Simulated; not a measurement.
What r²SCAN and B97 cost for HfBr2Cl2

HfBr2Cl2 (SMILES [Cl][Hf]([Cl])([Br])[Br]) has 5 atoms, and is taken here as neutral and with spin multiplicity 3, which need not be its ground state. A run at the B97/def2-mTZVP level (152 basis functions) needed 2.9 min, on 4 threads of an Arm Neoverse V1. Every run below took under five minutes.

Neighbour distances: Hf–Br 2.47 Å, Hf–Cl 2.31 Å. Single point with forces, run with an electronic-structure code. Settings: def2-mTZVP (152 functions); unrestricted; core potential. B97 took 2.9 min on 4 threads of an Arm Neoverse V1. Result: energy −6116.49802 hartree, dipole 2.13 D.

Another geometry was used too. Neighbour distances: Hf–Br 2.57 to 2.58 Å, Hf–Cl 2.26 Å. Single point, computed with an electronic-structure code. Settings: def2-SVP (132 functions); unrestricted; no search from other starts; core potential. r²SCAN-D4 took 8.1 s on 2 threads of an Arm Neoverse V2. Result: energy −6115.93566 hartree.

The B97/def2-mTZVP run was launched with:
    dft run in.yaml --threads 4 --pin off --events-out ev --progress --plain --max-ram 11315MiB

Each time is the wall time of a single run on a host shared with other jobs, which makes it rough. The program was a development build of December 2026, and later builds may differ in speed. Unless noted, its times include a search for a lower state from other starts. Results belong to these settings; their convergence is not shown here.
